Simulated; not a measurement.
# How long does r²SCAN take for Ba4N?

The system is a crystal of composition Ba4N. A run at the r²SCAN level (5 atoms, 6×6×6 k mesh) needed 3.6 min, on 1 thread of an Arm Neoverse V2.

Cell: 5 atoms, space group P-43m, edges of 6.673 Å, angles of 90°, 59.42 Å³ per atom. Single points with forces, stress, bands on a path, DOS, Bader charges, populations and fields on a grid, computed with an electronic-structure code. Settings: a 6×6×6 k mesh; no spin polarisation. Each run used 1 thread of an Arm Neoverse V2.

| Method | Basis | Gap (eV) | Pressure (GPa) | Largest force (eV/Å) | Wall time |
| --- | --- | --- | --- | --- | --- |
| PBE | PAW, 420 eV | none | 0.0 | 0.010 | 2.1 min |
| r²SCAN | PAW, 500 eV | none | 0.2 | 0.053 | 3.6 min |

No cost ratio is given, since the runs differ in settings.

The r²SCAN run was launched with `dft run input.yaml --threads 1 --pin off --max-ram 2048MiB --backend cpu --events-out ev --progress --plain --runs-dir out`.

Times are wall-clock times, each measured once on a host shared with other jobs, which makes it rough. The program was a development build of December 2026, and later builds may differ in speed. Results belong to these settings; their convergence is not shown here.
